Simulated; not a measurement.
What PBE and PBE0 cost for Li8H8

Li8H8 has 16 atoms, and is taken here as neutral and with spin multiplicity 1. A run at the PBE0-D4/def2-TZVP level (160 basis functions) needed 2.6 s, on 4 threads of an Arm Neoverse V1, building on an earlier run.

Neighbour distances: Li–Li 2.51 to 3.07 Å, Li–H 1.76 to 1.89 Å. Single points, run with an electronic-structure code. Settings: def2-TZVP (160 functions); no search from other starts; started from an earlier run. Each one ran with 4 threads of an Arm Neoverse V1.

Method     Energy (hartree)  HOMO–LUMO gap (eV)  Wall time
PBE-D4     −64.77676         0.11                2.5 s
r²SCAN-D4  −64.92784         0.35                4.7 s
PBE0-D4    −64.81405         0.96                2.6 s

No ratio to PBE-D4 is drawn for r²SCAN-D4 or PBE0-D4, because of a start from an earlier run.

The PBE0-D4 run was launched with:
    dft run in.yaml --threads 4 --pin off --events-out ev --progress --plain --max-ram 3916MiB

Each time is the wall time of a single run on a host shared with other jobs, which makes it rough. The program was a development build of December 2026, and later builds may differ in speed. The results hold for the settings shown, and need not be converged.
